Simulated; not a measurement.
# Sn24H40O at 4 levels of theory: results, times and hardware

Sn24H40O has 65 atoms, and is taken here as neutral and with spin multiplicity 1. A run at the MP2/def2-SVP level (838 basis functions) needed 16 s, on one NVIDIA H100 GPU and 11 threads of an AMD EPYC 7R13 (Zen 3), building on an earlier run. Every run below took under a minute.

Neighbour distances: Sn–Sn 2.81 to 2.90 Å, Sn–O 2.16 to 2.19 Å, Sn–H 1.73 to 1.79 Å, O–H 1.00 Å. Single points, run with an electronic-structure code. Settings: no search from other starts; core potential. Each run used one NVIDIA H100 GPU and 11 threads of an AMD EPYC 7R13 (Zen 3).
- PBE-D4 (def2-TZVP, 1471 functions; density fitting; started from an earlier run): 8.5 s; energy −5242.81648 hartree, HOMO–LUMO gap 1.89 eV
- r²SCAN-D4 (def2-TZVP, 1471 functions; density fitting; started from an earlier run): 9.5 s; energy −5244.84568 hartree, HOMO–LUMO gap 2.16 eV
- PBE0-D4 (def2-TZVP, 1471 functions; density fitting; also forces): 19 s; energy −5243.08177 hartree, HOMO–LUMO gap 3.22 eV, dipole 3.71 D
- MP2 (def2-SVP, 838 functions; 97 frozen orbitals; started from an earlier run): 16 s; energy −5221.55026 hartree, correlation energy −2.95754 hartree

No ratio to PBE-D4/def2-TZVP is drawn for r²SCAN-D4/def2-TZVP, PBE0-D4/def2-TZVP or MP2/def2-SVP, because of different settings or a start from an earlier run.

The MP2/def2-SVP run was launched with `dft run in.yaml --threads 11 --pin off --events-out ev --progress --plain --max-ram 110592MiB --backend cuda --devices 0, --max-vram 75GiB`.

Each time is the wall time of a single run on a host shared with other jobs, which makes it rough. The times of the program are those of a development build of December 2026. The results hold for the settings shown, and need not be converged.
